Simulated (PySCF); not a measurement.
What ωB97X-D and PBE0 cost for C7H7NO2

C7H7NO2 (SMILES Cc1ccc([N+](=O)[O-])cc1) has 17 atoms, and is taken here as neutral and with spin multiplicity 1. An NMR calculation at the PBE0/pcSseg-1 level (205 basis functions) took 33 s in PySCF, on 1 thread of an Arm Neoverse V1. Every run below took under five minutes.

Neighbour distances: N–O 1.21 Å, C–N 1.47 Å, C–C 1.39 to 1.50 Å, C–H 1.09 to 1.10 Å. TDDFT calculation with polarisability, run with PySCF 2.14.0 (with in-house routines). Settings: def2-SVPD (262 functions); density fitting; continuum solvent, acetonitrile. ωB97X-D (6 singlets) took 71 s on 1 thread of an Arm Neoverse V1. Result: lowest singlet excitation 4.22 eV, HOMO–LUMO gap 8.47 eV.

The geometry is the same as above. NMR calculation, computed with PySCF 2.14.0 (with in-house routines). Settings: pcSseg-1 (205 functions); density fitting; continuum solvent, tetrahydrofuran. PBE0 took 33 s on 1 thread of an Arm Neoverse V1. Result: mean C shielding 61.5 ppm, mean H shielding 25.49 ppm, HOMO–LUMO gap 5.26 eV.

Times are wall-clock times, each measured once on a host shared with other jobs, which makes it rough. The results hold for the settings shown, and need not be converged.
